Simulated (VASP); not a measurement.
# NaCl (Pm-3m) in VASP: further runs, part 3 of 3

VASP 6.6.1. The steps go on from the part before.

**4. Vibrations by finite differences, PBEsol+D3(BJ)**

This run uses another cell than the first one, of 13.15 Å³/atom, 0.612 times its volume.

File INCAR:

```
PREC = Accurate
ENCUT = 520
EDIFF = 1E-8
ISMEAR = 0
SIGMA = 0.02
LREAL = False
LASPH = True
NELM = 60
ALGO = Normal
ISIF = 3
LWAVE = False
LCHARG = False
GGA = PS
IVDW = 12
IBRION = 6
NFREE = 2
POTIM = 0.015
NSW = 1
```

File KPOINTS:

```
Automatic mesh
0
Gamma
  10 10 10
```

File POSCAR:

```
NaCl                                    
1.0
    2.9739871528      0.0000000000     -0.0000000000
    0.0000000000      2.9739871528     -0.0000000000
    0.0000000000      0.0000000000      2.9739871528
  Na              Cl            
     1     1
Direct
     0.0000000000000000    0.0000000000000000    0.0000000000000000
     0.5000000000000000    0.5000000000000000    0.5000000000000000
```

Potentials or basis: VASP PAW PBE potentials, release 64 (Na_pv, Cl).

The run is started by

```console
$ cat potpaw_PBE.64/Na_pv/POTCAR potpaw_PBE.64/Cl/POTCAR > POTCAR
$ mpirun -np 1 vasp_std > vasp.out
```

OUTCAR:

```text
PREC = Accurate
   ENCUT = 520
   EDIFF = 1E-8
   ISMEAR = 0
   LREAL = False
   LASPH = True
   NELM = 60
   ISIF = 3
   GGA = PS
   IVDW = 12
   IBRION = 6
   NFREE = 2
   POTIM = 0.015
   NSW = 1
 IVDW          = 12

 ion  position               nearest neighbor table
   1  0.000  0.000  0.000-   2 2.58   2 2.58   2 2.58   2 2.58   2 2.58   2 2.58   2 2.58   2 2.58

   2  0.500  0.500  0.500-   1 2.58   1 2.58   1 2.58   1 2.58   1 2.58   1 2.58   1 2.58   1 2.58

  LATTYP: Found a simple cubic cell.
 ALAT       =     2.9739871528

  Lattice vectors:

 A1 = (   2.9739871528,   0.0000000000,   0.0000000000)
 A2 = (   0.0000000000,   2.9739871528,   0.0000000000)
 A3 = (   0.0000000000,   0.0000000000,   2.9739871528)

Analysis of symmetry for initial positions (statically):
=====================================================================
 Subroutine PRICEL returns:
 Original cell was already a primitive cell.

 Routine SETGRP: Setting up the symmetry group for a
 simple cubic supercell.

 Subroutine GETGRP returns: Found 48 space group operations
 (whereof 48 operations were pure point group operations)
 out of a pool of 48 trial point group operations.

The static configuration has the point symmetry O_h .

Analysis of symmetry for dynamics (positions and initial velocities):
=====================================================================
 Subroutine PRICEL returns:
 Original cell was already a primitive cell.
[... 718 lines left out ...]

 Edisp (eV)   -0.66437

 E8    (eV) :    -0.4282
[... 25 lines left out ...]
  FREE ENERGIE OF THE ION-ELECTRON SYSTEM (eV)
  ---------------------------------------------------
  free  energy   TOTEN  =        -6.3008424968 eV

  energy  without entropy=       -6.3008424968  energy(sigma->0) =       -6.30084250

 INTERNAL STRAIN TENSORS FROM STRAINED CELLS
 ============================================

 INTERNAL STRAIN TENSOR FOR ION    1 for displacements in x,y,z  (eV/Angst):
          X           Y           Z          XY          YZ          ZX
  --------------------------------------------------------------------------------
  x     0.00000     0.00000     0.00000     0.00000     0.00000     0.00000
  y     0.00000     0.00000     0.00000     0.00000     0.00000     0.00000
  z     0.00000     0.00000     0.00000     0.00000     0.00000     0.00000

 INTERNAL STRAIN TENSORS FROM DISPLACED ATOMS
 ============================================

 INTERNAL STRAIN TENSOR FOR ION    1 for displacements in x,y,z  (eV/Angst):
          X           Y           Z          XY          YZ          ZX
  --------------------------------------------------------------------------------
  x     0.00000     0.00000     0.00000     0.00000     0.00000     0.00000
  y     0.00000     0.00000     0.00000     0.00000     0.00000     0.00000
  z     0.00000     0.00000     0.00000     0.00000     0.00000     0.00000

 INTERNAL STRAIN TENSOR FOR ION    2 for displacements in x,y,z  (eV/Angst):
          X           Y           Z          XY          YZ          ZX
  --------------------------------------------------------------------------------
  x     0.00000     0.00000     0.00000     0.00000     0.00000     0.00000
  y     0.00000     0.00000     0.00000     0.00000     0.00000     0.00000
  z     0.00000     0.00000     0.00000     0.00000     0.00000     0.00000

 Eigenvectors and eigenvalues of the dynamical matrix
 ----------------------------------------------------

   1 f  =    9.476501 THz    59.542610 2PiTHz  316.102038 cm-1    39.191640 meV
             X         Y         Z           dx          dy          dz
      0.000000  0.000000  0.000000     0.085504    0.771767    0.060148
      1.486994  1.486994  1.486994    -0.068865   -0.621577   -0.048443
[... 21 lines left out ...]
   6 f/i=    0.000697 THz     0.004380 2PiTHz    0.023253 cm-1     0.002883 meV
             X         Y         Z           dx          dy          dz
      0.000000  0.000000  0.000000     0.028311   -0.148432   -0.608780
      1.486994  1.486994  1.486994     0.035152   -0.184298   -0.755878

--------------------------------------------------------------------------------------------------------

 ELASTIC MODULI CONTR FROM IONIC RELAXATION (kBar)
 Direction    XX          YY          ZZ          XY          YZ          ZX
 --------------------------------------------------------------------------------
 XX           0.0000      0.0000      0.0000      0.0000      0.0000      0.0000
 YY           0.0000      0.0000      0.0000      0.0000      0.0000      0.0000
 ZZ           0.0000      0.0000      0.0000      0.0000      0.0000      0.0000
 XY           0.0000      0.0000      0.0000      0.0000      0.0000      0.0000
 YZ           0.0000      0.0000      0.0000      0.0000      0.0000      0.0000
 ZX           0.0000      0.0000      0.0000      0.0000      0.0000      0.0000
 --------------------------------------------------------------------------------

 TOTAL ELASTIC MODULI (kBar)
 Direction    XX          YY          ZZ          XY          YZ          ZX
 --------------------------------------------------------------------------------
 XX        2602.4360    599.8058    599.8058     -0.0000      0.0000      0.0000
 YY         599.8058   2602.4360    599.8058      0.0000      0.0000     -0.0000
 ZZ         599.8058    599.8058   2602.4360      0.0000     -0.0000     -0.0000
 XY          -0.0000      0.0000      0.0000    446.3817      0.0000      0.0000
 YZ           0.0000      0.0000     -0.0000      0.0000    446.3817      0.0000
 ZX           0.0000     -0.0000     -0.0000      0.0000      0.0000    446.3817
 --------------------------------------------------------------------------------
```

On the table of elastic moduli: the cell is under a pressure of 32.0 GPa, the mean of the first three numbers on OUTCAR's first "in kB" line. By convention, VASP's IBRION = 6 tables give the curvature of the energy in logarithmic strain, while the moduli and stability follow from the slopes of stress against strain. In a stressed cell the two differ by the pressure in the nine constants of the upper-left block (C11, C12, …, C33). So 32.0 GPa (320 kBar) has to be added to those nine, and the others, such as C44, stay as they are. That makes C11 292.2 GPa in place of 260.2, and the Voigt bulk modulus 158.7 GPa in place of 126.7.

stdout:

```text
POSCAR found type information on POSCAR NaCl
 POSCAR found :  2 types and       2 ions
 scaLAPACK will be used
 -----------------------------------------------------------------------------
|                                                                             |
|                                                                             |
|     You enforced a specific xc type in the INCAR file but a different       |
|     I HOPE YOU KNOW WHAT YOU ARE DOING!                                     |
|                                                                             |
[... 33 lines left out ...]
 Finite differences progress:
 bond charge predicted
 Finite differences progress:
 bond charge predicted
 Finite differences progress:
 bond charge predicted
 Finite differences progress:
 bond charge predicted
 Finite differences progress:
 bond charge predicted
 Finite differences progress:
```

Run time: 4.2 min. Hardware: 1 thread of Intel Xeon 6975P-C (Granite Rapids), shared host; peak memory 0.28 GiB.

The run converged, but a check on its numbers failed (symmetry, net force, bounds or a known fault of this set-up), so they aren't taken as properties of the crystal.

Caveat: the pressure on the cell as given is tens of GPa; the PAW data sets were made with another functional, which shifts forces and pressure a little.
